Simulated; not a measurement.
# C6H6FO: results and run times by method

C6H6FO (SMILES [O+]#CC(CF)=C1CC1) has 14 atoms, and is taken here with a charge of +1 and with spin multiplicity 1. A run at the r²SCAN-D4/def2-SVP level (142 basis functions) took 2.0 s, on 4 threads of an Arm Neoverse V1. Every run below took under ten seconds.

Neighbour distances: C–F 1.36 Å, C–O 1.12 Å, C–C 1.36 to 1.54 Å, C–H 1.08 to 1.09 Å. Single points, computed with an electronic-structure code. Each run used 4 threads of an Arm Neoverse V1.
- r²SCAN-D4 (def2-SVP, 142 functions; no search from other starts): 2.0 s; energy −406.42503 hartree
- HF (STO-3G, 46 functions): 0.20 s; energy −399.48600 hartree

No ratio is drawn from the two times, since the runs differ in settings.

The r²SCAN-D4/def2-SVP run was launched with `dft run input.yaml --threads 4 --pin off --max-ram 7830MiB --events-out events.jsonl --progress --plain --runs-dir runs`.

Times are wall-clock times, each measured once on a host shared with other jobs, which makes it rough. The times of the program are those of a development build of December 2026. Unless noted, its times include a search for a lower state from other starts. Results belong to these settings; their convergence is not shown here.
